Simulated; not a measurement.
# LiSiNH3 at 6 levels of theory: results, times and hardware

LiSiNH3 has 6 atoms, and is taken here as neutral and with spin multiplicity 2. A run at the CCSD(T)/def2-TZVPP level (134 basis functions) finished in 31 s, on 2 threads of an Arm Neoverse V1. Every run below took under a minute.

Neighbour distances include: Si–N 1.69 Å, Li–Si 2.48 Å, Li–N 1.77 Å, Si–H 1.51 to 1.55 Å. Single points, computed with an electronic-structure code. Settings: def2-TZVPP (134 functions); unrestricted. Each run used 2 threads of an Arm Neoverse V1.

| Method | Energy (hartree) | Correlation energy (hartree) | Wall time | Notes |
| --- | --- | --- | --- | --- |
| PBE-D4 | −353.35506 | – | 2.6 s |  |
| r²SCAN-D4 | −353.53347 | – | 5.5 s |  |
| B3LYP-D4 | −353.63205 | – | 2.9 s |  |
| PBE0-D4 | −353.38787 | – | 2.9 s |  |
| ωB97M-V | −353.53509 | – | 11 s |  |
| CCSD(T) | −353.01860 | −0.41270 | 31 s | 6 frozen orbitals |

No ratio to PBE-D4 is drawn for the higher levels, because of different settings or searches for a lower state.

The CCSD(T) run was launched with `dft run in.yaml --threads 2 --pin off --events-out ev --progress --plain --max-ram 4352MiB`.

Each time is the wall time of a single run on a shared host, where other jobs can slow it. The times of the program are those of a development build of December 2026. Unless noted, its times include a search for a lower state from other starts. The results hold for the settings shown, and need not be converged.
